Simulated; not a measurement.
# What r²SCAN and MP2 cost for CH2FO2

CH2FO2 (SMILES O[C](O)F) has 6 atoms, and is taken here as neutral and with spin multiplicity 2. A run at the MP2/def2-TZVPP level (152 basis functions) took 3.9 s, on 1 thread of an Arm Neoverse V1. Every run below took under a minute.

Neighbour distances: C–F 1.36 Å, C–O 1.35 to 1.37 Å, O–H 0.96 Å. Single points, computed with an electronic-structure code. Settings: unrestricted. Each one ran with 1 thread of an Arm Neoverse V1.

| Method | Basis | Energy (hartree) | Correlation energy (hartree) | Dipole (D) | Wall time | Notes |
| --- | --- | --- | --- | --- | --- | --- |
| PBE0 | def2-TZVPD (175 functions) | −289.37676 | – | 2.36 | 8.1 s | also forces |
| MP2 | def2-TZVPP (152 functions) | −289.14266 | −0.86054 | – | 3.9 s | 4 frozen orbitals |
| CCSD(T) | def2-SVP (66 functions) | −288.62137 | −0.69755 | – | 9.9 s | 4 frozen orbitals |

No ratio to PBE0/def2-TZVPD is drawn for MP2/def2-TZVPP or CCSD(T)/def2-SVP, since the runs differ in settings.

Another geometry was used too. Neighbour distances: C–F 1.38 Å, C–O 1.33 to 1.36 Å, O–H 0.96 to 0.97 Å. Single point, run with an electronic-structure code. Settings: def2-SVP (66 functions); unrestricted; no search from other starts. r²SCAN-D4 took 2.6 s on 1 thread of an Arm Neoverse V1. Result: energy −289.18155 hartree.

The MP2/def2-TZVPP run was launched with `dft run input.yaml --threads 1 --pin off --max-ram 2610MiB --events-out events.jsonl --progress --plain --runs-dir runs`.

Times are wall-clock times, each measured once on a host shared with other jobs, which makes it rough. The program was a development build of December 2026, and later builds may differ in speed. Unless noted, its times include a search for a lower state from other starts. Results belong to these settings; their convergence is not shown here.
